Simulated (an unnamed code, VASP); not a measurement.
# Timings for TlAlO2: PBE, HSE06 and more

The system is a crystal of composition TlAlO2. A run at the HSE06 level (4 atoms, 6×6×4 k mesh) finished in 75 min in VASP, with 1 MPI rank on an Intel Xeon (Emerald Rapids).

Cell: 4 atoms, space group P4/mmm, edges of 3.395, 3.395 and 4.892 Å, angles of 90°, 14.09 Å³ per atom. Single points with forces and stress, computed with VASP 6.6.1. Settings: plane waves to 520 eV with PAW (Al, O, Tl_d); no spin polarisation.

| Method | k mesh | Gap (eV) | Pressure (GPa) | Wall time | Hardware |
| --- | --- | --- | --- | --- | --- |
| PBE | 8×8×6 | none | 2.8 | 94 s | 1 MPI rank, AMD EPYC 7R13 (Zen 3) |
| r²SCAN | 6×6×6 | none | 0.1 | 87 s | 1 MPI rank, AMD EPYC 9R45 (Zen 5) |
| HSE06 | 6×6×4 | none | −1.6 | 75 min | 1 MPI rank, Intel Xeon (Emerald Rapids) |

No ratio to PBE is drawn for r²SCAN or HSE06, since the runs differ in hardware and settings. The times of r²SCAN and HSE06 include a first step with PBE, which took 18 s and 20 s.

The cell is the same as above. Single points, run with the unnamed code. Settings: no spin polarisation. Each one ran with 4 threads of an Intel Xeon 6975P-C (Granite Rapids).

| Method | Basis | k mesh | Gap (eV) | Pressure (GPa) | Notes |
| --- | --- | --- | --- | --- | --- |
| PBE | PAW, 420 eV | 8×8×6 | none | – | also optical spectra |
| r²SCAN | PAW, 500 eV | 8×8×6 | none | – | also optical spectra |
| HSE06 | PAW, 420 eV | 4×4×2 | none | −1.8 | also forces and stress |

No ratio to PBE is drawn for r²SCAN or HSE06, since the runs differ in settings.

Starting cell: 4 atoms, space group P4/mmm, edges of 3.395, 3.395 and 4.803 Å, angles of 90°, 13.84 Å³ per atom. Relaxation of cell and atoms, computed with VASP 6.6.1. Settings: plane waves to 660 eV with PAW (Al, O, Tl_d); an 8×8×6 k mesh; no spin polarisation. r²SCAN+rVV10 took 12 min with 1 MPI rank on an AMD EPYC (Zen 5). Result: relaxed volume 13.94 Å³/atom, no gap.

The time of r²SCAN+rVV10 includes a first relaxation with PBE, which took 3.5 min.

Each step of the HSE06 (VASP) run was launched with `mpirun -np 1 vasp_std > vasp.out`.

Times are wall-clock times, each measured once on a shared host, where other jobs can slow it. The unnamed code was a development build of December 2026. The 4×4×2 mesh is coarse, and a denser one would cost more. The results hold for the settings shown, and need not be converged.
